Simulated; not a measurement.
# Timings for C4H6BBrSi: HF and r²SCAN

C4H6BBrSi (SMILES BC1=C(Br)[SiH2]C=C1) has 13 atoms, and is taken here as neutral and with spin multiplicity 1. A run at the r²SCAN-D4/def2-SVP level (150 basis functions) took 4.5 s, on 2 threads of an Arm Neoverse V2. Every run below took under ten seconds.

Neighbour distances include: C–Br 1.88 Å, Si–C 1.88 to 1.91 Å, C–C 1.34 to 1.47 Å, B–C 1.54 Å. Single points, run with an electronic-structure code. Hardware for each run: 2 threads of an Arm Neoverse V2.

| Method | Basis | Energy (hartree) | HOMO–LUMO gap (eV) | Wall time | Notes |
| --- | --- | --- | --- | --- | --- |
| r²SCAN-D4 | def2-SVP (150 functions) | −3043.78866 | 2.56 | 4.5 s | no search from other starts |
| HF | STO-3G (58 functions) | −3007.70988 | – | 0.44 s |  |

No cost ratio is given, since the runs differ in settings.

The r²SCAN-D4/def2-SVP run was launched with `dft run input.yaml --threads 2 --pin off --max-ram 5220MiB --events-out events.jsonl --progress --plain --runs-dir runs`.

Times are wall-clock times, each measured once on a shared host, where other jobs can slow it. The program was a development build of December 2026, and later builds may differ in speed. Unless noted, its times include a search for a lower state from other starts. The results hold for the settings shown, and need not be converged.
